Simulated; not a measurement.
# The cost of calculations on Cu2I2

The system is a slab of composition Cu2I2. A relaxation of the atoms and part of the cell at the r²SCAN level (4 atoms, 9×9×1 k mesh) needed 74 s, on 2 threads of an Intel Xeon 6975P-C (Granite Rapids). Every run below took under five minutes.

Starting cell: 4 atoms, edges of 4.082, 4.082 and 33.690 Å, angles of 90°, 90° and 120°. Relaxations of the atoms and part of the cell, computed with an electronic-structure code. Further output: fields on a grid. Settings: a 9×9×1 k mesh; no spin polarisation. Hardware for each run: 2 threads of an Intel Xeon 6975P-C (Granite Rapids).
- LDA (plane waves to 420 eV with PAW): 32 s; gap 2.07 eV
- PBE (plane waves to 420 eV with PAW): 40 s; gap 2.07 eV
- r²SCAN (plane waves to 500 eV with PAW): 74 s; gap 2.62 eV

No ratio to PBE is drawn for r²SCAN, since the runs differ in settings.

The r²SCAN run was launched with `dft run input.yaml --threads 2 --pin off --max-ram 5120MiB --backend cpu --events-out ev --progress --plain --runs-dir out`.

Each time is the wall time of a single run on a host shared with other jobs, which makes it rough. The program was a development build of December 2026, and later builds may differ in speed. Gaps lie between the cell's highest filled and lowest empty level on the k mesh. Results belong to these settings; their convergence is not shown here.
